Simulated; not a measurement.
How long does CCSD(T) take for CdF2?

CdF2 has 3 atoms, and is taken here with a charge of +1 and with spin multiplicity 4, which need not be its ground state. A run at the CCSD(T)/def2-TZVPP level (118 basis functions) took 18 s, on 4 threads of an Arm Neoverse V2, building on an earlier run.

No bond of normal length joins Cd, F and F, which come within 2.74 Å. Single points, computed with an electronic-structure code. Settings: unrestricted; no search from other starts; core potential; started from an earlier run. Each run used 4 threads of an Arm Neoverse V2.

Method     Basis                       Energy (hartree)  Correlation energy (hartree)  Wall time  Notes
LDA        def2-TZVP (102 functions)   −365.37099        –                             1.6 s
PBE-D4     def2-TZVP (102 functions)   −366.80792        –                             2.2 s
B97M-V     def2-TZVP (102 functions)   −366.92700        –                             22 s
r²SCAN-D4  def2-TZVP (102 functions)   −366.97665        –                             5.5 s
BHLYP-D4   def2-TZVP (102 functions)   −366.87364        –                             2.7 s
LC-ωPBE    def2-TZVP (102 functions)   −366.90865        –                             5.5 s
ωB97M-V    def2-TZVP (102 functions)   −366.89236        –                             49 s
MP2        def2-TZVP (102 functions)   −366.29050        −0.85318                      1.9 s      2 frozen orbitals
RPA@PBE    def2-TZVP (102 functions)   −366.66176        −1.26342                      5.5 s      2 frozen orbitals
CCSD(T)    def2-TZVPP (118 functions)  −366.51438        −1.07702                      18 s       2 frozen orbitals

No ratio to PBE-D4/def2-TZVP is drawn for the higher levels, because of different settings or a start from an earlier run.

The CCSD(T)/def2-TZVPP run was launched with:
    dft run in.yaml --threads 4 --pin off --events-out ev --progress --plain --max-ram 3916MiB

Each time is the wall time of a single run on a shared host, where other jobs can slow it. The program was a development build of December 2026, and later builds may differ in speed. Results belong to these settings; their convergence is not shown here.
